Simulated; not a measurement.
# What r²SCAN and HSE06 cost for Mg16ZnSi15P31

The system is a supercell of composition Mg16ZnSi15P31 with a charge of +1 per cell. A run at the HSE06 level (63 atoms, 1×1×1 shifted k mesh) finished in 28 s, on one NVIDIA GB300 GPU and 8 threads of an Arm Neoverse V2. Every run below took under a minute.

Cell: 63 atoms, edges of 11.466, 11.466 and 10.082 Å, angles of 90°, 21.04 Å³ per atom. Single points with forces, populations and analysis of states, run with an electronic-structure code. Settings: a 1×1×1 shifted k mesh; no spin polarisation; symmetry off. Each one ran with one NVIDIA GB300 GPU and 8 threads of an Arm Neoverse V2.
- r²SCAN (plane waves to 500 eV with PAW): 6.3 s; gap 1.03 eV, largest force 0.145 eV/Å
- HSE06 (plane waves to 420 eV with PAW): 28 s; gap 1.50 eV, largest force 0.280 eV/Å

No ratio is drawn from the two times, since the runs differ in settings.

The HSE06 run was launched with `dft run in.yaml --threads 8 --pin off --max-ram 118750MiB --runs-dir r --events-out ev --progress --plain --backend cuda --devices 0,`.

Times are wall-clock times, each measured once on a shared host, where other jobs can slow it. Other jobs may have used the GPU too. The program was a development build of December 2026, and later builds may differ in speed. Gaps lie between the cell's highest filled and lowest empty level on the k mesh. The results hold for the settings shown, and need not be converged.
